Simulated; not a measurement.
# How long does PBE0 take for C4H13GeN?

C4H13GeN has 19 atoms, and is taken here with a charge of +1 and with spin multiplicity 2. A run at the PBE0-D4/def2-TZVP level (281 basis functions) took 24 s, on 4 threads of an Intel Xeon at 2.5 GHz. Every run below took under a minute.

Neighbour distances include: Ge–N 1.86 Å, Ge–C 1.96 to 1.98 Å, C–N 1.45 Å, N–H 1.02 Å. Single points, computed with an electronic-structure code. Settings: def2-TZVP (281 functions); unrestricted; no search from other starts. Each one ran with 4 threads of an Intel Xeon at 2.5 GHz.

| Method | Energy (hartree) | Wall time | Notes |
| --- | --- | --- | --- |
| PBE-D4 | −2291.21574 | 11 s | started from an earlier run |
| revPBE-D4 | −2291.63201 | 10 s | started from an earlier run |
| PBE0-D4 | −2291.30058 | 24 s |  |

No ratio to PBE-D4 is drawn for PBE0-D4, since the runs differ in settings.

The PBE0-D4 run was launched with `dft run in.yaml --threads 4 --pin off --events-out ev --progress --plain --max-ram 4787MiB`.

Times are wall-clock times, each measured once on a shared host, where other jobs can slow it. The program was a development build of December 2026, and later builds may differ in speed. The results hold for the settings shown, and need not be converged.
